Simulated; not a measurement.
# What PBE and PBE0 cost for Zn5Te4

Zn5Te4 has 9 atoms, and is taken here with a charge of +1 and with spin multiplicity 2. A run at the PBE0-D4/def2-SVP level (259 basis functions) finished in 2.0 min, on 4 threads of an Intel Xeon at 2.5 GHz. Every run below took under five minutes.

Neighbour distances: Zn–Te 2.49 to 2.51 Å, Zn–Zn 2.64 to 2.96 Å. Single points, run with an electronic-structure code. Settings: def2-SVP (259 functions); unrestricted; no search from other starts; core potential. Hardware for each run: 4 threads of an Intel Xeon at 2.5 GHz.
- PBE-D4 (started from an earlier run): 30 s; energy −9966.47804 hartree
- r²SCAN-D4 (started from an earlier run): 1.8 min; energy −9968.20313 hartree
- PBE0-D4: 2.0 min; energy −9966.67324 hartree

No ratio to PBE-D4 is drawn for r²SCAN-D4 or PBE0-D4, because of different settings or a start from an earlier run.

The PBE0-D4 run was launched with `dft run in.yaml --threads 4 --pin off --events-out ev --progress --plain --max-ram 6963MiB`.

Each time is the wall time of a single run on a shared host, where other jobs can slow it. The program was a development build of December 2026, and later builds may differ in speed. Results belong to these settings; their convergence is not shown here.
